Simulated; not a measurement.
# TiGe63 at 2 levels of theory: results, times and hardware

The system is a supercell of composition TiGe63. A run at the HSE06 level (64 atoms, 1×1×1 shifted k mesh) needed 42 s, on one NVIDIA GB200 GPU and 8 threads of an Arm Neoverse V2. Every run below took under a minute.

Cell: 64 atoms, edges of 11.351 Å, angles of 90°, 22.85 Å³ per atom. Single point with forces, populations and analysis of states, run with an electronic-structure code. Settings: plane waves to 420 eV with PAW; a 1×1×1 shifted k mesh; no spin polarisation; symmetry off. HSE06 took 42 s on one NVIDIA GB200 GPU and 8 threads of an Arm Neoverse V2. Result: largest force 0.363 eV/Å.

At one k point in this cell, the results of HSE06 may be off.

Starting cell: 64 atoms, edges of 11.351 Å, angles of 90°, 22.85 Å³ per atom. Its atoms' positions may differ from those above. Relaxation of the atoms, computed with an electronic-structure code. Further output: populations. Settings: plane waves to 420 eV with PAW; a 1×1×1 shifted k mesh; no spin polarisation; symmetry off. PBEsol took 13 s on one NVIDIA GB200 GPU and 8 threads of an Arm Neoverse V2. Result: gap 0.63 eV.

The HSE06 run was launched with `dft run in.yaml --threads 8 --pin off --max-ram 118750MiB --runs-dir r --events-out ev --progress --plain --backend cuda --devices 0, --max-vram 170GiB`.

Each time is the wall time of a single run on a host shared with other jobs, which makes it rough. Other jobs may have used the GPU too. The program was a development build of December 2026, and later builds may differ in speed. Gaps lie between the cell's highest filled and lowest empty level on the k mesh. Results belong to these settings; their convergence is not shown here.
